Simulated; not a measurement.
# Ga2H6S2 at 2 levels of theory: results, times and hardware

Ga2H6S2 has 10 atoms, and is taken here as neutral and with spin multiplicity 1. A run at the r²SCAN-D4/def2-SVP level (130 basis functions) took 3.3 s, on 2 threads of an Arm Neoverse V2. Every run below took under ten seconds.

Neighbour distances: Ga–Ga 2.68 Å, Ga–S 2.31 Å, Ga–H 1.56 to 1.59 Å, S–H 1.33 to 1.34 Å. No bond of normal length joins Ga2H4S and H2S, which come within 2.46 Å. Single points, computed with an electronic-structure code. Each run used 2 threads of an Arm Neoverse V2.

| Method | Basis | Energy (hartree) | HOMO–LUMO gap (eV) | Wall time | Notes |
| --- | --- | --- | --- | --- | --- |
| r²SCAN-D4 | def2-SVP (130 functions) | −4648.90760 | 3.95 | 3.3 s | no search from other starts |
| HF | STO-3G (60 functions) | −4591.55854 | – | 0.84 s |  |

No cost ratio is given, since the runs differ in settings.

The r²SCAN-D4/def2-SVP run was launched with `dft run input.yaml --threads 2 --pin off --max-ram 6090MiB --events-out events.jsonl --progress --plain --runs-dir runs`.

Each time is the wall time of a single run on a host shared with other jobs, which makes it rough. The times of the program are those of a development build of December 2026. Unless noted, its times include a search for a lower state from other starts. The results hold for the settings shown, and need not be converged.
